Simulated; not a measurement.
# How long does MP2 take for Sn6S6?

Sn6S6 has 12 atoms, and is taken here as neutral and with spin multiplicity 1. A run at the MP2/def2-SVP level (264 basis functions) took 28 s, on 4 threads of an Arm Neoverse V2, building on an earlier run.

Neighbour distances: Sn–Sn 3.34 Å, Sn–S 2.51 to 2.94 Å. Single points, computed with an electronic-structure code. Settings: def2-SVP (264 functions); no search from other starts; core potential; started from an earlier run. Each run used 4 threads of an Arm Neoverse V2.
- PBE-D4 (also forces): 13 s; energy −3673.82821 hartree, HOMO–LUMO gap 2.05 eV, dipole 1.86 D
- r²SCAN-D4: 31 s; energy −3675.12781 hartree, HOMO–LUMO gap 2.36 eV
- PBE0-D4: 32 s; energy −3674.03549 hartree, HOMO–LUMO gap 3.46 eV
- MP2 (54 frozen orbitals): 28 s; energy −3666.34997 hartree, correlation energy −1.34809 hartree

No ratio to PBE-D4 is drawn for r²SCAN-D4, PBE0-D4 or MP2, since the runs differ in settings.

The MP2 run was launched with `dft run in.yaml --threads 4 --pin off --events-out ev --progress --plain --max-ram 6963MiB`.

Times are wall-clock times, each measured once on a host shared with other jobs, which makes it rough. The times of the program are those of a development build of December 2026. The results hold for the settings shown, and need not be converged.
